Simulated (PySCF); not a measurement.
# How long does M06-2X take for C5H10PSi?

C5H10PSi (SMILES CP1C=C([SiH3])C[CH-]1) has 17 atoms, and is taken here with a charge of −1 and with spin multiplicity 1. A run at the M06-2X/ma-def2-SVP level (184 basis functions) needed 39 s in PySCF, on 1 thread of an Intel Xeon at 2.7 GHz. Every run below took under a minute.

Neighbour distances include: C–P 1.74 to 1.99 Å, Si–C 1.85 Å, C–C 1.34 to 1.50 Å, Si–H 1.47 to 1.48 Å. Single points, run with PySCF 2.14.0 (with in-house routines). Settings: density fitting. Hardware for each run: 1 thread of an Intel Xeon at 2.7 GHz.

| Method | Basis | Energy (hartree) | HOMO–LUMO gap (eV) | Wall time |
| --- | --- | --- | --- | --- |
| M06-2X | ma-def2-SVP (184 functions) | −826.86512 | 3.46 | 39 s |
| TPSSh-D3(BJ) | def2-SV(P) (126 functions) | −827.05397 | 2.24 | 26 s |

No cost ratio is given, since the runs differ in settings. The highest filled level lies above zero in at least one run, where the extra charge is then held only by the finite basis.

Times are wall-clock times, each measured once on a shared host, where other jobs can slow it. The results hold for the settings shown, and need not be converged.
